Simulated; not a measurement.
Timings for CrS3O: PBE, PBE0 and more

CrS3O has 5 atoms, and is taken here with a charge of −2 and with spin multiplicity 3, which need not be its ground state. A run at the PBE0-D4/def2-TZVPD level (226 basis functions) finished in 55 s, on 4 threads of an Arm Neoverse V2.

Neighbour distances: Cr–S 2.12 Å, Cr–O 1.59 Å. Single points, run with an electronic-structure code. Settings: def2-TZVPD (226 functions); unrestricted; no search from other starts. Each run used 4 threads of an Arm Neoverse V2.

Method     Energy (hartree)  Wall time  Notes
PBE-D4     −2313.68997       13 s       started from an earlier run
r²SCAN-D4  −2314.33159       28 s       started from an earlier run
PBE0-D4    −2313.71107       55 s

No ratio to PBE-D4 is drawn for r²SCAN-D4 or PBE0-D4, because of different settings or a start from an earlier run. The highest filled level lies above zero in at least one run, where the extra charge is then held only by the finite basis.

The PBE0-D4 run was launched with:
    dft run in.yaml --threads 4 --pin off --events-out ev --progress --plain --max-ram 3916MiB

Times are wall-clock times, each measured once on a host shared with other jobs, which makes it rough. The times of the program are those of a development build of December 2026. Results belong to these settings; their convergence is not shown here.
